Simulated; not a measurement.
H3Br: results and run times by method

H3Br (SMILES Br.[H][H]) has 4 atoms, and is taken here as neutral and with spin multiplicity 1. A run at the CCSD(T)/def2-TZVPPD level (108 basis functions) finished in 3.7 s, on 2 threads of an Arm Neoverse V1.

Neighbour distances: Br–H 1.42 Å, H–H 0.75 Å. No bond of normal length joins HBr and H2, which come within 3.30 Å. Single points, computed with an electronic-structure code. Each run used 2 threads of an Arm Neoverse V1.

Method     Basis                        Energy (hartree)  Correlation energy (hartree)  HOMO–LUMO gap (eV)  Wall time  Notes
BLYP-D4    def2-TZVPPD (108 functions)  −2575.95393       –                             –                   0.80 s
PBE-D4     def2-TZVPPD (108 functions)  −2575.53676       –                             –                   0.65 s
B97M-V     def2-TZVPPD (108 functions)  −2575.46895       –                             –                   3.2 s
r²SCAN-D4  def2-TZVPPD (108 functions)  −2575.91367       –                             –                   1.4 s
B3LYP-D4   def2-TZVPPD (108 functions)  −2575.97144       –                             –                   0.85 s
HSE06-D4   def2-TZVPPD (108 functions)  −2575.63276       –                             –                   0.95 s
PBE0-D4    def2-TZVPPD (108 functions)  −2575.62907       –                             8.33                0.80 s
B2PLYP     def2-TZVPPD (108 functions)  −2575.54519       –                             –                   1.3 s      9 frozen orbitals
MP2        def2-QZVPPD (197 functions)  −2574.82561       −0.64101                      –                   2.6 s      9 frozen orbitals
CCSD(T)    def2-TZVPPD (108 functions)  −2574.48388       −0.34898                      –                   3.7 s      9 frozen orbitals

On like hardware and at like settings, B2PLYP/def2-TZVPPD took about 0.41 times as long as B97M-V/def2-TZVPPD, and CCSD(T)/def2-TZVPPD about 1.2 times. A ratio under one can come from fewer iterations or a quieter host. No ratio to B97M-V/def2-TZVPPD is drawn for the other higher levels, because of different settings or a very short run.

The CCSD(T)/def2-TZVPPD run was launched with:
    dft run in.yaml --threads 2 --pin off --events-out ev --progress --plain --max-ram 5222MiB

Times are wall-clock times, each measured once on a shared host, where other jobs can slow it. The times of the program are those of a development build of December 2026. Unless noted, its times include a search for a lower state from other starts. Results belong to these settings; their convergence is not shown here.
